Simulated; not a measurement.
# C2H10InNO2Si: results and run times by method

C2H10InNO2Si (SMILES C[N](C)[In]([OH])[O][SiH3]) has 17 atoms, and is taken here as neutral and with spin multiplicity 1. A run at the CCSD(T)/def2-TZVPP level (387 basis functions) needed 23 s, on one NVIDIA H100 GPU and 2 threads of an AMD EPYC 7R13 (Zen 3). Every run below took under a minute.

Neighbour distances include: In–O 1.97 to 1.98 Å, In–N 1.99 Å, Si–O 1.62 Å, C–N 1.44 Å. Single points, run with an electronic-structure code. Settings: core potential. Each one ran with one NVIDIA H100 GPU and 2 threads of an AMD EPYC 7R13 (Zen 3).

| Method | Basis | Energy (hartree) | Correlation energy (hartree) | HOMO–LUMO gap (eV) | Dipole (D) | Wall time | Notes |
| --- | --- | --- | --- | --- | --- | --- | --- |
| LDA | def2-TZVPP (387 functions) | −763.46714 | – | 2.50 | – | 3.5 s |  |
| revPBE-D4 | def2-TZVPP (387 functions) | −767.17680 | – | 2.69 | – | 3.5 s |  |
| B97M-V | def2-TZVPP (387 functions) | −767.12135 | – | 3.00 | – | 6.5 s |  |
| r²SCAN-D4 | def2-TZVPP (387 functions) | −767.14154 | – | 3.09 | 1.52 | 4.5 s | also forces |
| CAM-B3LYP-D4 | def2-TZVPP (387 functions) | −767.13028 | – | 7.15 | – | 3.7 s |  |
| HSE06-D4 | def2-TZVPP (387 functions) | −766.78500 | – | 4.04 | – | 5.5 s |  |
| PBE0-D4 | def2-TZVPP (387 functions) | −766.80841 | – | 4.81 | – | 3.4 s |  |
| B2PLYP | def2-TZVPP (387 functions) | −766.70049 | – | – | – | 5.5 s | 14 frozen orbitals |
| MP2 | def2-QZVPP (737 functions) | −765.83081 | −1.73543 | – | – | 6.5 s | 14 frozen orbitals |
| RPA@PBE | def2-TZVPP (387 functions) | −766.27734 | −2.31158 | – | – | 10 s | 14 frozen orbitals |
| CCSD(T) | def2-TZVPP (387 functions) | −765.62447 | −1.55479 | – | – | 23 s | 14 frozen orbitals |

No ratio to LDA/def2-TZVPP is drawn for the higher levels, because of different settings or a GPU on a shared host.

The CCSD(T)/def2-TZVPP run was launched with `dft run in.yaml --threads 2 --pin off --events-out ev --progress --plain --max-ram 22528MiB --backend cuda --devices 0, --max-vram 18GiB`.

Each time is the wall time of a single run on a host shared with other jobs, which makes it rough. Other jobs may have used the GPU too. The program was a development build of December 2026, and later builds may differ in speed. Unless noted, its times include a search for a lower state from other starts. The results hold for the settings shown, and need not be converged.
